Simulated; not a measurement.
# The cost of calculations on CH10O2Si3

CH10O2Si3 (SMILES CO[SiH]([SiH3])[SiH2]O) has 16 atoms, and is taken here as neutral and with spin multiplicity 1. A run at the CCSD(T)/def2-SVP level (146 basis functions) took 41 s, on 2 threads of an Arm Neoverse V2. Every run below took under a minute.

Neighbour distances include: Si–Si 2.36 Å, Si–O 1.67 to 1.70 Å, C–O 1.41 Å, Si–H 1.49 to 1.50 Å. Single points, computed with an electronic-structure code. Hardware for each run: 2 threads of an Arm Neoverse V2.
- MP2 (def2-TZVPP, 359 functions; 18 frozen orbitals): 17 s; energy −1061.42318 hartree, correlation energy −1.02813 hartree
- CCSD(T) (def2-SVP, 146 functions; 18 frozen orbitals): 41 s; energy −1060.75983 hartree, correlation energy −0.91501 hartree

No ratio is drawn from the two times, since the runs differ in settings.

Another geometry was used too. Neighbour distances include: Si–Si 2.31 to 2.32 Å, Si–O 1.63 to 1.64 Å, C–O 1.39 Å, Si–H 1.47 to 1.49 Å. Single point, computed with an electronic-structure code. Settings: def2-SVP (146 functions); no search from other starts. r²SCAN-D4 took 3.6 s on 2 threads of an Arm Neoverse V2. Result: energy −1062.48081 hartree, HOMO–LUMO gap 4.61 eV.

The CCSD(T)/def2-SVP run was launched with `dft run input.yaml --threads 2 --pin off --max-ram 5220MiB --events-out events.jsonl --progress --plain --runs-dir runs`.

Each time is the wall time of a single run on a host shared with other jobs, which makes it rough. The times of the program are those of a development build of December 2026. Unless noted, its times include a search for a lower state from other starts. Results belong to these settings; their convergence is not shown here.
